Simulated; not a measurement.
# The cost of calculations on C3H4O

C3H4O has 8 atoms, and is taken here with a charge of +1 and with spin multiplicity 2. A run at the CCSD(T)/def2-TZVPP level (180 basis functions) took 9.2 min, on 2 threads of an Intel Xeon Platinum 8375C (Ice Lake).

Neighbour distances: C–O 1.41 Å, C–C 1.30 to 1.48 Å, O–H 0.96 Å, C–H 1.08 to 1.09 Å. Single points, computed with an electronic-structure code. Settings: unrestricted. Hardware for each run: 2 threads of an Intel Xeon Platinum 8375C (Ice Lake).

| Method | Basis | Energy (hartree) | Correlation energy (hartree) | Wall time | Notes |
| --- | --- | --- | --- | --- | --- |
| PBE-D4 | def2-TZVPP (180 functions) | −191.34176 | – | 6.0 s |  |
| r²SCAN-D4 | def2-TZVPP (180 functions) | −191.45810 | – | 14 s |  |
| B3LYP-D4 | def2-TZVPP (180 functions) | −191.56905 | – | 10 s |  |
| PBE0-D4 | def2-TZVPP (180 functions) | −191.34246 | – | 10 s |  |
| ωB97M-V | def2-TZVPP (180 functions) | −191.48402 | – | 26 s |  |
| B2PLYP | def2-TZVPP (180 functions) | −191.40282 | – | 14 s | 4 frozen orbitals |
| MP2 | def2-QZVPP (348 functions) | −191.14323 | −0.70057 | 83 s | 4 frozen orbitals |
| CCSD(T) | def2-TZVPP (180 functions) | −191.14726 | −0.71312 | 9.2 min | 4 frozen orbitals |

No ratio to PBE-D4/def2-TZVPP is drawn for the higher levels, because of different settings or searches for a lower state.

The CCSD(T)/def2-TZVPP run was launched with `dft run in.yaml --threads 2 --pin off --events-out ev --progress --plain --max-ram 4352MiB`.

Each time is the wall time of a single run on a host shared with other jobs, which makes it rough. The program was a development build of December 2026, and later builds may differ in speed. Unless noted, its times include a search for a lower state from other starts. Results belong to these settings; their convergence is not shown here.
